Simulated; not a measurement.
# LiGeSi2H4F at 2 levels of theory: results, times and hardware

LiGeSi2H4F has 9 atoms, and is taken here as neutral and with spin multiplicity 1. A run at the r²SCAN-D4/def2-SVP level (111 basis functions) finished in 7.2 s, on 2 threads of an AMD EPYC (Zen 3). Every run below took under ten seconds.

Neighbour distances include: Ge–Si 2.39 to 2.42 Å, Si–F 1.68 Å, Li–Si 2.74 Å, Si–H 1.47 to 1.51 Å. Single points, computed with an electronic-structure code. Each run used 2 threads of an AMD EPYC (Zen 3).
- r²SCAN-D4 (def2-SVP, 111 functions; no search from other starts): 7.2 s; energy −2765.09966 hartree
- HF (STO-3G, 50 functions): 2.1 s; energy −2730.58887 hartree

No cost ratio is given, since the runs differ in settings.

The r²SCAN-D4/def2-SVP run was launched with `dft run input.yaml --threads 2 --pin off --max-ram 4350MiB --events-out events.jsonl --progress --plain --runs-dir runs`.

Each time is the wall time of a single run on a host shared with other jobs, which makes it rough. The times of the program are those of a development build of December 2026. Unless noted, its times include a search for a lower state from other starts. The results hold for the settings shown, and need not be converged.
